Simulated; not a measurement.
# What HF and r²SCAN cost for Si2NH4ICl

Si2NH4ICl (SMILES N[Si](Cl)[SiH2]I) has 9 atoms, and is taken here as neutral and with spin multiplicity 2. A run at the r²SCAN-D4/def2-SVP level (114 basis functions) needed 13 s, on 2 threads of an Intel Xeon at 2.5 GHz (Skylake/Cascade Lake).

Neighbour distances include: Si–I 2.49 Å, Si–Cl 2.06 Å, Si–Si 2.30 Å, Si–N 1.72 Å. Single points, computed with an electronic-structure code. Settings: unrestricted. Each one ran with 2 threads of an Intel Xeon at 2.5 GHz (Skylake/Cascade Lake).

| Method | Basis | Energy (hartree) | Wall time | Notes |
| --- | --- | --- | --- | --- |
| r²SCAN-D4 | def2-SVP (114 functions) | −1393.75593 | 13 s | no search from other starts; core potential |
| HF | STO-3G (63 functions) | −7932.64061 | 7.2 s |  |

No ratio is drawn from the two times, since the runs differ in settings. A busy host probably lengthened the run of HF/STO-3G.

The r²SCAN-D4/def2-SVP run was launched with `dft run input.yaml --threads 2 --pin off --max-ram 4350MiB --events-out events.jsonl --progress --plain --runs-dir runs`.

Each time is the wall time of a single run on a host shared with other jobs, which makes it rough. The times of the program are those of a development build of December 2026. Unless noted, its times include a search for a lower state from other starts. Results belong to these settings; their convergence is not shown here.
